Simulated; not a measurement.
# The cost of calculations on CH3BFNO

CH3BFNO has 8 atoms, and is taken here with a charge of +1 and with spin multiplicity 2. A run at the B97M-V/x2c-TZVPPall level (197 basis functions) finished in 11 s, on 2 threads of an AMD EPYC 9R45 (Zen 5). Every run below took under a minute.

Neighbour distances include: B–F 1.31 Å, C–O 1.44 Å, B–O 1.39 Å, C–N 1.45 Å. Single points with forces, run with an electronic-structure code. Settings: restricted open-shell. Each one ran with 2 threads of an AMD EPYC 9R45 (Zen 5).

| Method | Basis | Energy (hartree) | Wall time |
| --- | --- | --- | --- |
| B97M-V | x2c-TZVPPall (197 functions) | −294.56196 | 11 s |
| LC-ωPBE | 6-31G* (76 functions) | −294.11785 | 1.1 s |

No cost ratio is given, since the runs differ in settings.

The B97M-V/x2c-TZVPPall run was launched with `dft run in.yaml --threads 2 --pin off --events-out ev --progress --plain --max-ram 4352MiB`.

Each time is the wall time of a single run on a host shared with other jobs, which makes it rough. The times of the program are those of a development build of December 2026. Unless noted, its times include a search for a lower state from other starts. The results hold for the settings shown, and need not be converged.
